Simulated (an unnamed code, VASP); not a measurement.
# CaTa2O4 at 2 levels of theory: results, times and hardware

The system is a crystal of composition CaTa2O4. A run at the r²SCAN level (7 atoms, 8×8×8 k mesh) took 13 min in VASP, with 1 MPI rank on an Intel Xeon.

Starting cell: 7 atoms, space group I4/mmm, edges of 6.490 Å, angles of 146.4°, 146.4° and 48.3°, 11.93 Å³ per atom. Relaxation of cell and atoms, computed with the unnamed code. Settings: plane waves to 420 eV with PAW; a 4×4×4 k mesh; no spin polarisation; PBE. Result: relaxed volume 11.71 Å³/atom, no gap.

Another cell: 7 atoms, space group I4/mmm, edges of 5.042 Å, angles of 111.7°, 111.7° and 105°, 14.03 Å³ per atom. Single point with forces, stress and fields on a grid, run with VASP 6.6.1. Settings: plane waves to 660 eV with PAW (Ca_sv, O, Ta_pv); an 8×8×8 k mesh; no spin polarisation. r²SCAN took 13 min with 1 MPI rank on an Intel Xeon. Result: no gap, pressure −3.2 GPa.

The time of r²SCAN includes a first step with PBE, which took 3.3 min.

Each step of the r²SCAN run was launched with `mpirun -np 1 vasp_std > vasp.out`.

Each time is the wall time of a single run on a host shared with other jobs, which makes it rough. The unnamed code was a development build of December 2026. The 4×4×4 mesh is coarse, and a denser one would cost more. Results belong to these settings; their convergence is not shown here.
